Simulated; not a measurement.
Al2SiH3OF: results and run times by method

Al2SiH3OF (SMILES O[SiH]1[AlH][Al]1[F]) has 8 atoms, and is taken here as neutral and with spin multiplicity 1. A run at the CCSD(T)/def2-TZVPP level (230 basis functions) needed 2.1 min, on 2 threads of an Arm Neoverse V1. Every run below took under five minutes.

Neighbour distances include: Al–Si 2.38 to 2.39 Å, Al–Al 2.54 Å, Si–O 1.65 Å, Al–F 1.65 Å. Single points, run with an electronic-structure code. Each one ran with 2 threads of an Arm Neoverse V1.

Method     Basis                       Energy (hartree)  Correlation energy (hartree)  HOMO–LUMO gap (eV)  Dipole (D)  Wall time  Notes
LDA        def2-TZVPP (230 functions)  −946.98364        –                             3.39                –           2.0 s
BLYP-D4    def2-TZVPP (230 functions)  −951.40949        –                             3.46                –           3.4 s
B97M-V     def2-TZVPP (230 functions)  −951.17036        –                             3.82                –           15 s
r²SCAN-D4  def2-TZVPP (230 functions)  −951.25627        –                             3.85                1.22        8.5 s      also forces
BHLYP-D4   def2-TZVPP (230 functions)  −951.33935        –                             6.71                –           5.5 s
HSE06-D4   def2-TZVPP (230 functions)  −950.86637        –                             4.36                –           6.0 s
PBE0-D4    def2-TZVPP (230 functions)  −950.89235        –                             5.10                –           5.5 s
PBE-QIDH   def2-TZVPP (230 functions)  −950.59671        –                             –                   –           10 s       17 frozen orbitals
MP2        def2-QZVPP (414 functions)  −949.84361        −0.82910                      –                   –           28 s       17 frozen orbitals
RPA@PBE    def2-TZVPP (230 functions)  −950.15583        −1.24337                      –                   –           8.5 s      17 frozen orbitals
CCSD(T)    def2-TZVPP (230 functions)  −949.80945        −0.82570                      –                   –           2.1 min    17 frozen orbitals

At the same numerical settings on the same kind of machine, PBE-QIDH/def2-TZVPP took about 5.0 times as long as LDA/def2-TZVPP, RPA@PBE/def2-TZVPP about 4.3 times and CCSD(T)/def2-TZVPP about 64 times. No ratio to LDA/def2-TZVPP is drawn for r²SCAN-D4/def2-TZVPP or MP2/def2-QZVPP, since the runs differ in settings.

The CCSD(T)/def2-TZVPP run was launched with:
    dft run in.yaml --threads 2 --pin off --events-out ev --progress --plain --max-ram 4352MiB

Each time is the wall time of a single run on a host shared with other jobs, which makes it rough. The program was a development build of December 2026, and later builds may differ in speed. Unless noted, its times include a search for a lower state from other starts. Results belong to these settings; their convergence is not shown here.
